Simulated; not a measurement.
The cost of calculations on CH3AlCl

CH3AlCl (SMILES [AlH][CH2]Cl) has 6 atoms, and is taken here as neutral and with spin multiplicity 2. A run at the CCSD(T)/def2-TZVPP level (157 basis functions) needed 39 s, on 2 threads of an Arm Neoverse V2.

Neighbour distances: C–Cl 1.79 Å, Al–C 1.98 Å, Al–H 1.61 Å, C–H 1.09 Å. Single points, run with an electronic-structure code. Settings: def2-TZVPP (157 functions); unrestricted. Hardware for each run: 2 threads of an Arm Neoverse V2.

Method     Energy (hartree)  Correlation energy (hartree)  Wall time  Notes
PBE-D4     −742.13931        –                             2.1 s
r²SCAN-D4  −742.43385        –                             4.9 s
B3LYP-D4   −742.56476        –                             2.8 s
PBE0-D4    −742.20483        –                             2.7 s
ωB97M-V    −742.44758        –                             9.5 s
CCSD(T)    −741.49831        −0.47786                      39 s       11 frozen orbitals

No ratio to PBE-D4 is drawn for the higher levels, because of different settings or searches for a lower state.

The CCSD(T) run was launched with:
    dft run in.yaml --threads 2 --pin off --events-out ev --progress --plain --max-ram 4352MiB

Each time is the wall time of a single run on a host shared with other jobs, which makes it rough. The program was a development build of December 2026, and later builds may differ in speed. Unless noted, its times include a search for a lower state from other starts. Results belong to these settings; their convergence is not shown here.
